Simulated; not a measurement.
# The cost of calculations on GaAl2N3

The system is a crystal of composition GaAl2N3. A run at the r²SCAN level (12 atoms, 6×6×6 k mesh) needed 2.2 min, on 1 thread of an Arm Neoverse N1. Every run below took under five minutes.

Cell: 12 atoms, space group Cmc2_1, edges of 5.468, 5.468 and 5.103 Å, angles of 90°, 90° and 60°, 11.01 Å³ per atom. Single points, run with an electronic-structure code. Settings: a 6×6×6 k mesh; no spin polarisation.

| Method | Basis | Gap (eV) | Pressure (GPa) | Largest force (eV/Å) | Wall time | Hardware | Notes |
| --- | --- | --- | --- | --- | --- | --- | --- |
| PBE | PAW, 420 eV | 3.23 | – | – | 67 s | 1 thread, Intel Xeon at 2.3 GHz | started from an earlier run; also bands on a path |
| r²SCAN | PAW, 500 eV | 3.78 | −5.1 | 0.083 | 2.2 min | 1 thread, Arm Neoverse N1 | also forces and stress |

No cost ratio is given, since the runs differ in hardware and settings.

The r²SCAN run was launched with `dft run input.yaml --threads 1 --pin off --max-ram 2560MiB --backend cpu --events-out ev --progress --plain --runs-dir out`.

Times are wall-clock times, each measured once on a shared host, where other jobs can slow it. The times of the program are those of a development build of December 2026. Gaps are read on the k mesh, which can miss the band edges. The results hold for the settings shown, and need not be converged.
